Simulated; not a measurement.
# Timings for Li2AlH5: PBE and r²SCAN

The system is a crystal of composition Li2AlH5. A run at the r²SCAN level (8 atoms, 10×10×4 k mesh) finished in 16 s, on 1 thread of an Arm Neoverse V2, building on an earlier run.

Cell: 8 atoms, space group C2/m, edges of 5.280, 5.280 and 7.231 Å, angles of 128.2°, 128.2° and 29.9°, 9.65 Å³ per atom. Single points with analysis of states, run with an electronic-structure code. Settings: a 10×10×4 k mesh; no spin polarisation; started from an earlier run. Each run used 1 thread of an Arm Neoverse V2.

| Method | Basis | Gap (eV) | Wall time |
| --- | --- | --- | --- |
| PBE | PAW, 420 eV | 3.39 | 6.9 s |
| r²SCAN | PAW, 500 eV | 3.96 | 16 s |

No cost ratio is given, since the runs differ in settings.

The r²SCAN run was launched with `dft run input.yaml --threads 1 --pin off --max-ram 2560MiB --backend cpu --events-out ev --progress --plain --runs-dir out`.

Each time is the wall time of a single run on a shared host, where other jobs can slow it. The times of the program are those of a development build of December 2026. Gaps are read on the k mesh, which can miss the band edges. The results hold for the settings shown, and need not be converged.
